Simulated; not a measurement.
C3H10O4Ti at 2 levels of theory: results, times and hardware

C3H10O4Ti has 18 atoms, and is taken here as neutral and with spin multiplicity 1. A run at the ωB97M-V/def2-TZVPP level (421 basis functions) took 13 s, on 8 threads of an Intel Xeon Platinum 8488C (Sapphire Rapids). Every run below took under five minutes.

Neighbour distances include: Ti–O 1.74 Å, Ti–C 2.71 to 2.79 Å, C–O 1.39 to 1.40 Å, O–H 0.96 Å. Single point with forces, run with an electronic-structure code. Settings: def2-TZVPP (421 functions). ωB97M-V took 13 s on 8 threads of an Intel Xeon Platinum 8488C (Sapphire Rapids). Result: energy −1270.82634 hartree, dipole 0.80 D.

Neighbour distances at the start include: Ti–O 1.94 to 2.05 Å, Ti–C 2.59 to 2.71 Å, C–O 1.36 to 1.41 Å, O–H 0.95 Å. Geometry optimisation, run with an electronic-structure code. Settings: def2-SVP (179 functions). PBE-D4 took 93 s on one NVIDIA H100 GPU and 5 threads of an AMD EPYC 7R13 (Zen 3). Result: energy −1269.79299 hartree, dipole 0.50 D.

The ωB97M-V/def2-TZVPP run was launched with:
    dft run input.yaml --threads 8 --pin off --max-ram 18432MiB --backend cpu --events-out ev --progress --plain --runs-dir out

Each time is the wall time of a single run on a shared host, where other jobs can slow it. Other jobs may have used the GPU too. The program was a development build of December 2026, and later builds may differ in speed. Unless noted, its times include a search for a lower state from other starts. The results hold for the settings shown, and need not be converged.
